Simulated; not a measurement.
# The cost of calculations on VH2SCl5

VH2SCl5 has 9 atoms, and is taken here with a charge of −2 and with spin multiplicity 1. A run at the MP2/def2-TZVPD level (342 basis functions) needed 60 s, on 4 threads of an Intel Xeon Platinum 8375C (Ice Lake), building on an earlier run.

Neighbour distances: V–Cl 2.33 to 2.59 Å, V–S 2.81 Å, S–H 1.36 to 1.43 Å. Single points, run with an electronic-structure code. Settings: def2-TZVPD (342 functions); no search from other starts; started from an earlier run. Hardware for each run: 4 threads of an Intel Xeon Platinum 8375C (Ice Lake).

| Method | Energy (hartree) | Correlation energy (hartree) | HOMO–LUMO gap (eV) | Wall time | Notes |
| --- | --- | --- | --- | --- | --- |
| BLYP-D4 | −3644.82346 | – | – | 18 s |  |
| PBE-D4 | −3643.45436 | – | – | 18 s |  |
| r²SCAN-D4 | −3644.57200 | – | – | 30 s |  |
| HF | −3639.38200 | – | 9.01 | 36 s |  |
| CAM-B3LYP-D4 | −3644.89878 | – | 5.25 | 48 s |  |
| PBE0-D4 | −3643.66727 | – | 2.83 | 46 s |  |
| ωB97M-V | −3644.56967 | – | 6.36 | 1.8 min |  |
| MP2 | −3640.92837 | −1.54634 | – | 60 s | 35 frozen orbitals |

No ratio to PBE-D4 is drawn for the higher levels, because of a start from an earlier run. The highest filled level lies above zero in at least one run, where the extra charge is then held only by the finite basis.

The MP2 run was launched with `dft run in.yaml --threads 4 --pin off --events-out ev --progress --plain --max-ram 8704MiB`.

Times are wall-clock times, each measured once on a shared host, where other jobs can slow it. The program was a development build of December 2026, and later builds may differ in speed. The results hold for the settings shown, and need not be converged.
